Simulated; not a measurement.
# CH3MgP at 2 levels of theory: results, times and hardware

CH3MgP (SMILES C=[P][MgH]) has 6 atoms, and is taken here as neutral and with spin multiplicity 3, which need not be its ground state. A run at the PBE0/def2-TZVPD level (142 basis functions) took 6.0 s, on 2 threads of an Arm Neoverse V1. Every run below took under ten seconds.

Neighbour distances: Mg–P 2.45 Å, C–P 1.68 Å, Mg–H 1.70 Å, C–H 1.09 Å. Single point, run with an electronic-structure code. Settings: def2-TZVPD (142 functions); unrestricted. PBE0 took 6.0 s on 2 threads of an Arm Neoverse V1. Result: energy −580.94896 hartree.

Another geometry was used too. Neighbour distances: Mg–P 2.43 Å, C–P 1.66 Å, Mg–H 1.67 Å, C–H 1.08 to 1.10 Å. Single point, run with an electronic-structure code. Settings: def2-SVP (65 functions); unrestricted; no search from other starts. r²SCAN-D4 took 3.3 s on 2 threads of an Arm Neoverse V1. Result: energy −580.91102 hartree.

The PBE0/def2-TZVPD run was launched with `dft run input.yaml --threads 2 --pin off --max-ram 4350MiB --events-out events.jsonl --progress --plain --runs-dir runs`.

Times are wall-clock times, each measured once on a shared host, where other jobs can slow it. The times of the program are those of a development build of December 2026. Unless noted, its times include a search for a lower state from other starts. The results hold for the settings shown, and need not be converged.
